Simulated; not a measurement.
# LiMnO2 at 2 levels of theory: results, times and hardware

The system is a crystal of composition LiMnO2. A run at the r²SCAN level (8 atoms, 18×18×4 k mesh) took 3.0 min, on 1 thread of an Intel Xeon 6975P-C (Granite Rapids). Every run below took under five minutes.

Cell: 8 atoms, space group P6_3/mmc, edges of 2.800, 2.800 and 10.203 Å, angles of 90°, 90° and 120°, 8.66 Å³ per atom. Single points with forces, stress, bands on a path, DOS, Bader charges, populations and fields on a grid, run with an electronic-structure code. Settings: an 18×18×4 k mesh; spin-polarised. Hardware for each run: 1 thread of an Intel Xeon 6975P-C (Granite Rapids).

| Method | Basis | Gap (eV) | Pressure (GPa) | Largest force (eV/Å) | Net moment (μB) | Wall time | Notes |
| --- | --- | --- | --- | --- | --- | --- | --- |
| PBE | PAW, 420 eV | none | 0.0 | 0.000 | 4.00 | 73 s | started from an earlier run |
| r²SCAN | PAW, 500 eV | none | 16.9 | 0.787 | 8.00 | 3.0 min |  |

No cost ratio is given, since the runs differ in settings.

The r²SCAN run was launched with `dft run input.yaml --threads 1 --pin off --max-ram 2560MiB --backend cpu --events-out ev --progress --plain --runs-dir out`.

Each time is the wall time of a single run on a host shared with other jobs, which makes it rough. The times of the program are those of a development build of December 2026. With spin, its times can include a search for a lower state. Some runs may not have reached the lowest state. Results belong to these settings; their convergence is not shown here.
